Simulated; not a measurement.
# The cost of calculations on GaSiH5O3

GaSiH5O3 (SMILES O[SiH2][Ga]([OH])[OH]) has 10 atoms, and is taken here as neutral and with spin multiplicity 1. A run at the r²SCAN-D4/def2-SVP level (117 basis functions) took 1.2 s, on 2 threads of an Intel Xeon 6975P-C (Granite Rapids). Every run below took under ten seconds.

Neighbour distances include: Ga–Si 2.38 Å, Ga–O 1.73 to 1.76 Å, Si–O 1.62 Å, Si–H 1.46 to 1.47 Å. Single points, run with an electronic-structure code. Hardware for each run: 2 threads of an Intel Xeon 6975P-C (Granite Rapids).
- r²SCAN-D4 (def2-SVP, 117 functions; no search from other starts): 1.2 s; energy −2442.44492 hartree, HOMO–LUMO gap 5.56 eV
- HF (STO-3G, 47 functions): 0.20 s; energy −2410.91708 hartree

No ratio is drawn from the two times, since the runs differ in settings.

The r²SCAN-D4/def2-SVP run was launched with `dft run input.yaml --threads 2 --pin off --max-ram 5220MiB --events-out events.jsonl --progress --plain --runs-dir runs`.

Each time is the wall time of a single run on a host shared with other jobs, which makes it rough. The times of the program are those of a development build of December 2026. Unless noted, its times include a search for a lower state from other starts. The results hold for the settings shown, and need not be converged.
